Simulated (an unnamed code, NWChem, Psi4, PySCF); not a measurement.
# How long does CCSD(T) take for CH4S2?

CH4S2 has 7 atoms, and is taken here with a charge of +1 and with spin multiplicity 2. A run at the CCSD(T)/aug-cc-pVDZ level (113 basis functions) took 2.3 min in the unnamed code, on 1 thread of an Arm Neoverse V1.

Neighbour distances: S–S 2.04 Å, C–S 1.80 Å, S–H 1.35 Å, C–H 1.09 Å. Single points, run with the unnamed code. Settings: unrestricted.

| Method | Basis | Energy (hartree) | Correlation energy (hartree) | Wall time | Hardware | Notes |
| --- | --- | --- | --- | --- | --- | --- |
| PBE | aug-cc-pVDZ (113 functions) | −836.17298 | – | 20 s | 1 thread, Arm Neoverse V1 |  |
| SVWN5 | aug-cc-pVDZ (113 functions) | −833.44136 | – | 11 s | 1 thread, Arm Neoverse V1 |  |
| r²SCAN | aug-cc-pVDZ (113 functions) | −836.48920 | – | 42 s | 1 thread, Arm Neoverse V1 |  |
| HF | aug-cc-pVDZ (113 functions) | −834.96039 | – | 11 s | 1 thread, Arm Neoverse V1 |  |
| B3LYP | aug-cc-pVDZ (113 functions) | −836.60281 | – | 31 s | 1 thread, Arm Neoverse V1 |  |
| PBE0 | aug-cc-pVDZ (113 functions) | −836.24166 | – | 36 s | 1 thread, Arm Neoverse V1 |  |
| ωB97M-V | aug-cc-pVDZ (113 functions) | −836.49027 | – | 4.7 min | 1 thread, Arm Neoverse V1 |  |
| B2PLYP | aug-cc-pVDZ (113 functions) | −836.24347 | – | 29 s | 1 thread, Arm Neoverse V1 | 11 frozen orbitals |
| MP2 | aug-cc-pVDZ (113 functions) | −835.36377 | −0.40338 | 11 s | 1 thread, Arm Neoverse V1 | 11 frozen orbitals |
| RPA@PBE | def2-TZVP (129 functions) | −835.80174 | −0.86387 | 4.5 s | 1 thread, AMD EPYC 9R45 (Zen 5) | 11 frozen orbitals |
| CCSD(T) | aug-cc-pVDZ (113 functions) | −835.43035 | −0.46997 | 2.3 min | 1 thread, Arm Neoverse V1 | 11 frozen orbitals |
| CCSDT | STO-3G (27 functions) | −826.00432 | −0.13880 | 0.76 s | 1 thread, AMD EPYC 9R45 (Zen 5) | 11 frozen orbitals |
| CCSDT(Q) | STO-3G (27 functions) | −826.00445 | −0.13893 | 1.2 s | 1 thread, AMD EPYC 9R45 (Zen 5) | 11 frozen orbitals |
| CCSDTQ | STO-3G (27 functions) | −826.00446 | −0.13895 | 63 s | 1 thread, AMD EPYC 9R45 (Zen 5) | 11 frozen orbitals |

No ratio to PBE/aug-cc-pVDZ is drawn for the higher levels, because of different hardware or settings or searches for a lower state. MP2/aug-cc-pVDZ gives 86 % of the correlation energy of CCSD(T)/aug-cc-pVDZ.

The geometry is the same as above. Single points, computed with Psi4 1.11. Settings: aug-cc-pVDZ (113 functions); unrestricted.

| Method | Energy (hartree) | Correlation energy (hartree) | Hardware | Notes |
| --- | --- | --- | --- | --- |
| PBE | −836.17298 | – | 1 thread, Intel Xeon 6975P-C (Granite Rapids) |  |
| r²SCAN | −836.48925 | – | 1 thread, Intel Xeon 6975P-C (Granite Rapids) |  |
| HF | −834.96039 | – | 1 thread, AMD EPYC 7R43 (Zen 3) | also forces |
| ωB97X-V | −836.42939 | – | 1 thread, Intel Xeon 6975P-C (Granite Rapids) |  |
| B2PLYP | −836.24349 | – | 1 thread, Intel Xeon 6975P-C (Granite Rapids) | 11 frozen orbitals; density fitting for correlation |
| MP2 | −835.36377 | −0.40338 | 1 thread, AMD EPYC 7R43 (Zen 3) | 11 frozen orbitals |
| MP3 | −835.40724 | −0.44685 | 1 thread, Intel Xeon 6975P-C (Granite Rapids) | 11 frozen orbitals |
| CCSD | −835.41398 | −0.45359 | 1 thread, Intel Xeon Platinum 8259CL (Cascade Lake) | 11 frozen orbitals |

MP2 gives 89 % of the correlation energy of CCSD.

The geometry is the same as above. Single points, run with PySCF 2.14.0. Settings: aug-cc-pVDZ (113 functions); unrestricted. Each run used 1 thread of an Arm Neoverse V2.

| Method | Energy (hartree) | Notes |
| --- | --- | --- |
| PBE | −836.17298 |  |
| r²SCAN | −836.48919 |  |
| PBE0 | −836.24166 |  |
| B2PLYP | −836.24347 | 11 frozen orbitals |

The geometry is the same as above. Single points, run with NWChem 7.3.0. Settings: aug-cc-pVDZ (113 functions); unrestricted.

| Method | Energy (hartree) | Correlation energy (hartree) | Hardware | Notes |
| --- | --- | --- | --- | --- |
| SVWN5 | −833.44135 | – | 1 thread, AMD EPYC 9R45 (Zen 5) |  |
| r²SCAN | −836.48920 | – | 1 thread, Intel Xeon Platinum 8488C (Sapphire Rapids) |  |
| HF | −834.96039 | – | 1 thread, AMD EPYC 9B45 (Zen 5) |  |
| PBE0 | −836.24166 | – | 1 thread, Intel Xeon Platinum 8488C (Sapphire Rapids) |  |
| B2PLYP | −836.24347 | – | 1 thread, Intel Xeon 6975P-C (Granite Rapids) | 11 frozen orbitals |
| MP2 | −835.36377 | −0.40338 | 1 thread, AMD EPYC 9B45 (Zen 5) | 11 frozen orbitals |

At the same numerical settings on the same kind of machine, PBE0 took about as long as r²SCAN. No ratio to r²SCAN is drawn for B2PLYP or MP2, since the runs differ in hardware or settings.

The CCSD(T)/aug-cc-pVDZ run was launched with `dft run job.yaml --threads 1 --pin off --max-ram 3480MiB --events-out events.jsonl --progress --plain --runs-dir runs`.

Times are wall-clock times, each measured once on a shared host, where other jobs can slow it. The unnamed code was a development build of December 2026, and later builds may differ in speed. Unless noted, its times include a search for a lower state from other starts. Results belong to these settings; their convergence is not shown here.
